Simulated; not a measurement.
# How long does PBE0 take for C3H7In?

C3H7In has 11 atoms, and is taken here as neutral and with spin multiplicity 1. A geometry optimisation at the PBE0-D4/def2-SVP level (103 basis functions) finished in 2.1 min, on 2 threads of an Arm Neoverse N1. Every run below took under five minutes.

Neighbour distances at the start: In–C 2.61 Å, C–C 1.47 to 1.49 Å, In–H 1.63 Å, C–H 1.09 to 1.17 Å. Geometry optimisations, run with an electronic-structure code. Settings: def2-SVP (103 functions); core potential.

| Method | Energy (hartree) | Dipole (D) | Wall time | Hardware |
| --- | --- | --- | --- | --- |
| PBE-D4 | −308.37444 | 1.58 | 20 s | 4 threads, Arm Neoverse V1 |
| PBE0-D4 | −308.39216 | 1.61 | 2.1 min | 2 threads, Arm Neoverse N1 |

No cost ratio is given, since the runs differ in hardware and settings.

The PBE0-D4 run was launched with `dft run input.yaml --threads 2 --pin off --max-ram 3072MiB --backend cpu --events-out ev --progress --plain --runs-dir out`.

Times are wall-clock times, each measured once on a shared host, where other jobs can slow it. The times of the program are those of a development build of December 2026. Unless noted, its times include a search for a lower state from other starts. The results hold for the settings shown, and need not be converged.
